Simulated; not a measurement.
# CH2AlBrSi: results and run times by method

CH2AlBrSi (SMILES [SiH2]=[C-][Al+][Br]) has 6 atoms, and is taken here as neutral and with spin multiplicity 1. A run at the r²SCAN-D4/def2-SVP level (92 basis functions) finished in 2.0 s, on 2 threads of an Arm Neoverse V1. Every run below took under ten seconds.

Neighbour distances: Al–Br 2.29 Å, Si–C 1.78 Å, Al–C 1.87 Å, Si–H 1.47 to 1.48 Å. Single points, run with an electronic-structure code. Each one ran with 2 threads of an Arm Neoverse V1.
- r²SCAN-D4 (def2-SVP, 92 functions; no search from other starts): 2.0 s; energy −3144.73126 hartree
- HF (STO-3G, 43 functions): 0.22 s; energy −3107.68078 hartree

No ratio is drawn from the two times, since the runs differ in settings.

The r²SCAN-D4/def2-SVP run was launched with `dft run input.yaml --threads 2 --pin off --max-ram 4350MiB --events-out events.jsonl --progress --plain --runs-dir runs`.

Times are wall-clock times, each measured once on a shared host, where other jobs can slow it. The program was a development build of December 2026, and later builds may differ in speed. Unless noted, its times include a search for a lower state from other starts. The results hold for the settings shown, and need not be converged.
